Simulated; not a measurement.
How long does HSE06 take for Ta36N61?

The system is a supercell of composition Ta36N61 with a charge of +1 per cell. A run at the HSE06 level (97 atoms, 1×1×1 k mesh) took 14 s, on one NVIDIA H100 GPU and 4 threads of an AMD EPYC 7R13 (Zen 3), building on an earlier run. Every run below took under a minute.

Cell: 97 atoms, edges of 11.632, 10.924 and 10.235 Å, angles of 90°, 90° and 110.8°, 12.53 Å³ per atom. Single points with forces, run with an electronic-structure code. Settings: no spin polarisation. Each one ran with one NVIDIA H100 GPU and 4 threads of an AMD EPYC 7R13 (Zen 3).

Method  Basis                         k mesh         Gap (eV)  Largest force (eV/Å)  Wall time  Notes
PBEsol  PAW (an earlier set), 420 eV  2×2×2 shifted  0.94      0.343                 10 s       started from an earlier run; also populations and analysis of states
r²SCAN  PAW (an earlier set), 500 eV  1×1×1          1.23      0.339                 2.3 s
HSE06   PAW (an earlier set), 420 eV  1×1×1          2.11      1.100                 14 s       started from an earlier run; also populations and analysis of states

No ratio to PBEsol is drawn for r²SCAN or HSE06, since the runs differ in settings.

Times are wall-clock times, each measured once on a host shared with other jobs, which makes it rough. Other jobs may have used the GPU too. The program was a development build of December 2026, and later builds may differ in speed. Gaps lie between the cell's highest filled and lowest empty level on the k mesh. The results hold for the settings shown, and need not be converged.
